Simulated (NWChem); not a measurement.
# What HF and B3LYP cost for CH5BNO

CH5BNO (SMILES BN(C)[O]) has 9 atoms, and is taken here as neutral and with spin multiplicity 2. A run at the B3LYP/6-31G* level (70 basis functions) took 41 s in NWChem, on 1 thread of an AMD EPYC 9R45 (Zen 5).

Neighbour distances include: N–O 1.27 Å, C–N 1.45 Å, B–N 1.42 Å, C–H 1.09 Å. Single points with forces, computed with NWChem 7.3.0. Settings: unrestricted. Each run used 1 thread of an AMD EPYC 9R45 (Zen 5).
- HF (3-21G, 46 functions): 3.3 s; energy −193.62894 hartree, dipole 2.30 D
- B3LYP (6-31G*, 70 functions; Cartesian functions): 41 s; energy −195.87590 hartree, dipole 2.50 D

No cost ratio is given, since the runs differ in settings.

The B3LYP/6-31G* run was launched with `nwchem mymol.nw > mymol.out`.

Each time is the wall time of a single run on a host shared with other jobs, which makes it rough. Results belong to these settings; their convergence is not shown here.
